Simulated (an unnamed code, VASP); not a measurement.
Timings for Li13In3: PBE and r²SCAN

The system is a periodic cell of composition Li13In3. A run at the r²SCAN level (32 atoms, 5×5×5 k mesh) needed 2.9 min in the unnamed code, on 1 thread of an Arm Neoverse V1.

Cell: 32 atoms, space group Fd-3m, edges of 9.345 Å, angles of 60°, 18.03 Å³ per atom. Single points with forces, stress, populations and field gradients, computed with the unnamed code. Settings: no spin polarisation. Hardware for each run: 1 thread of an Arm Neoverse V1.

Method  Basis        k mesh  Gap (eV)  Pressure (GPa)  Largest force (eV/Å)  Wall time
PBE     PAW, 420 eV  4×4×4   none      0.3             0.016                 72 s
r²SCAN  PAW, 500 eV  5×5×5   none      0.4             0.019                 2.9 min

No ratio is drawn from the two times, since the runs differ in settings.

The cell is the same as above. Single point with forces, stress and field gradients, computed with VASP 6.6.1. Settings: plane waves to 520 eV with PAW (In_d, Li_sv); a 5×5×5 k mesh; no spin polarisation; r²SCAN. Result: no gap, largest force 0.010 eV/Å.

The r²SCAN (unnamed code) run was launched with:
    dft run input.yaml --threads 1 --pin off --max-ram 2560MiB --backend cpu --events-out ev --progress --plain --runs-dir out

Times are wall-clock times, each measured once on a host shared with other jobs, which makes it rough. The unnamed code was a development build of December 2026, and later builds may differ in speed. The results hold for the settings shown, and need not be converged.
